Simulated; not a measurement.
# Timings for C2HGaSi: HF and r²SCAN

C2HGaSi has 5 atoms, and is taken here as neutral and with spin multiplicity 1. A run at the r²SCAN-D4/def2-SVP level (83 basis functions) finished in 2.4 s, on 1 thread of an Arm Neoverse V1. Every run below took under ten seconds.

Neighbour distances: Ga–Si 2.58 Å, Si–C 1.91 to 1.95 Å, C–C 1.33 Å, C–H 1.09 Å. Single points, run with an electronic-structure code. Hardware for each run: 1 thread of an Arm Neoverse V1.
- r²SCAN-D4 (def2-SVP, 83 functions; no search from other starts): 2.4 s; energy −2290.53168 hartree
- HF (STO-3G, 38 functions): 1.3 s; energy −2261.61075 hartree

No cost ratio is given, since the runs differ in settings.

The r²SCAN-D4/def2-SVP run was launched with `dft run input.yaml --threads 1 --pin off --max-ram 2610MiB --events-out events.jsonl --progress --plain --runs-dir runs`.

Each time is the wall time of a single run on a host shared with other jobs, which makes it rough. The program was a development build of December 2026, and later builds may differ in speed. Unless noted, its times include a search for a lower state from other starts. The results hold for the settings shown, and need not be converged.
